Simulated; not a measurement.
# What PBE and PBE0 cost for B16P16H36

B16P16H36 has 68 atoms, and is taken here as neutral and with spin multiplicity 3, which need not be its ground state. A run at the PBE0-D4/def2-SVP level (692 basis functions) took 28 s, on one NVIDIA H100 GPU and 4 threads of an AMD EPYC 7R13 (Zen 3). Every run below took under a minute.

Neighbour distances: B–P 1.95 to 2.00 Å, P–H 1.42 to 1.43 Å, B–H 1.21 to 1.22 Å. Single points, computed with an electronic-structure code. Settings: def2-SVP (692 functions); unrestricted; no search from other starts; density fitting. Hardware for each run: one NVIDIA H100 GPU and 4 threads of an AMD EPYC 7R13 (Zen 3).
- PBE-D4 (started from an earlier run): 13 s; energy −5876.42394 hartree
- PBE0-D4: 28 s; energy −5877.04641 hartree

No ratio is drawn from the two times, since the runs differ in settings.

The PBE0-D4 run was launched with `dft run in.yaml --threads 4 --pin off --events-out ev --progress --plain --max-ram 46080MiB --backend cuda --devices 0, --max-vram 37GiB`.

Each time is the wall time of a single run on a shared host, where other jobs can slow it. Other jobs may have used the GPU too. The times of the program are those of a development build of December 2026. The results hold for the settings shown, and need not be converged.
